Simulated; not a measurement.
# How long does CCSD(T) take for Si10H14?

Si10H14 has 24 atoms, and is taken here as neutral and with spin multiplicity 1. A run at the CCSD(T)/def2-TZVPP level took 88 s, on one NVIDIA H100 GPU and 4 threads of an AMD EPYC 7R13 (Zen 3).

Neighbour distances: Si–Si 2.31 to 2.44 Å, Si–H 1.49 to 1.50 Å. Single points, computed with an electronic-structure code. Settings: def2-TZVPP. Each one ran with one NVIDIA H100 GPU and 4 threads of an AMD EPYC 7R13 (Zen 3).

| Method | Energy (hartree) | Dipole (D) | Wall time | Notes |
| --- | --- | --- | --- | --- |
| LDA | −2891.85135 | 0.52 | 2.4 s | also forces |
| PBE-D4 | −2902.03993 | 0.57 | 2.5 s | also forces |
| B97M-V | −2902.77456 | 0.74 | 4.1 s | also forces |
| r²SCAN-D4 | −2903.24506 | 0.58 | 3.2 s | also forces |
| B3LYP-D4 | −2903.74394 | 0.64 | 3.0 s | also forces |
| PBE0-D4 | −2902.32482 | 0.60 | 3.0 s | also forces |
| ωB97M-V | −2903.23816 | 0.68 | 4.9 s | also forces |
| B2PLYP | −2902.24357 | – | 3.7 s |  |
| MP2 | −2898.78865 | – | 2.7 s |  |
| CCSD(T) | −2899.00243 | – | 88 s |  |

No ratio to PBE-D4 is drawn for the higher levels, because of different settings or a GPU on a shared host.

Each time is the wall time of a single run on a shared host, where other jobs can slow it. Other jobs may have used the GPU too. The program was a development build of December 2026, and later builds may differ in speed. Unless noted, its times include a search for a lower state from other starts. Results belong to these settings; their convergence is not shown here.
